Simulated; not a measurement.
# C2H8GaSi at 2 levels of theory: results, times and hardware

C2H8GaSi (SMILES C[CH2][Ga][SiH3]) has 12 atoms, and is taken here as neutral and with spin multiplicity 2. A run at the r²SCAN-D4/def2-SVP level (118 basis functions) took 4.8 s, on 2 threads of an Intel Xeon Platinum 8488C (Sapphire Rapids). Every run below took under ten seconds.

Neighbour distances include: Ga–Si 2.64 Å, Ga–C 2.17 Å, C–C 1.53 Å, Si–H 1.48 Å. Single points, computed with an electronic-structure code. Settings: unrestricted. Hardware for each run: 2 threads of an Intel Xeon Platinum 8488C (Sapphire Rapids).
- r²SCAN-D4 (def2-SVP, 118 functions; no search from other starts): 4.8 s; energy −2294.83339 hartree
- HF (STO-3G, 45 functions): 8.1 s; energy −2266.04374 hartree

No ratio is drawn from the two times, since the runs differ in settings. ⟨S²⟩ of the unrestricted determinant reaches 1.76, against 0.75 for a pure spin state.

The r²SCAN-D4/def2-SVP run was launched with `dft run input.yaml --threads 2 --pin off --max-ram 4350MiB --events-out events.jsonl --progress --plain --runs-dir runs`.

Each time is the wall time of a single run on a host shared with other jobs, which makes it rough. The program was a development build of December 2026, and later builds may differ in speed. Unless noted, its times include a search for a lower state from other starts. Results belong to these settings; their convergence is not shown here.
